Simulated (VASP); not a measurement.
# ScHf4N at 2 levels of theory: results, times and hardware

The system is a crystal of composition ScHf4N. A run at the r²SCAN-D4 level (6 atoms, 8×8×8 k mesh) finished in 15 min in VASP, with 1 MPI rank on an AMD EPYC (Zen 5).

Cell: 6 atoms, space group F-43m, edges of 6.308 Å, angles of 60°, 29.58 Å³ per atom. Single points with forces and stress, computed with VASP 6.6.1. Settings: an 8×8×8 k mesh; no spin polarisation. Each one ran with 1 MPI rank on an AMD EPYC (Zen 5).

| Method | Basis | Gap (eV) | Pressure (GPa) | Largest force (eV/Å) | Wall time | Notes |
| --- | --- | --- | --- | --- | --- | --- |
| PBE | PAW (Hf_pv, N, Sc_sv), 600 eV | none | −0.3 | 0.024 | 3.7 min | also fields on a grid |
| r²SCAN-D4 | PAW (Hf_pv, N, Sc_sv), 660 eV | none | −1.5 | 0.046 | 15 min |  |

No ratio is drawn from the two times, since the runs differ in settings. The time of r²SCAN-D4 includes a first step with PBE, which took 4.0 min.

Each step of the r²SCAN-D4 run was launched with `mpirun -np 1 vasp_std > vasp.out`.

Times are wall-clock times, each measured once on a host shared with other jobs, which makes it rough. Results belong to these settings; their convergence is not shown here.
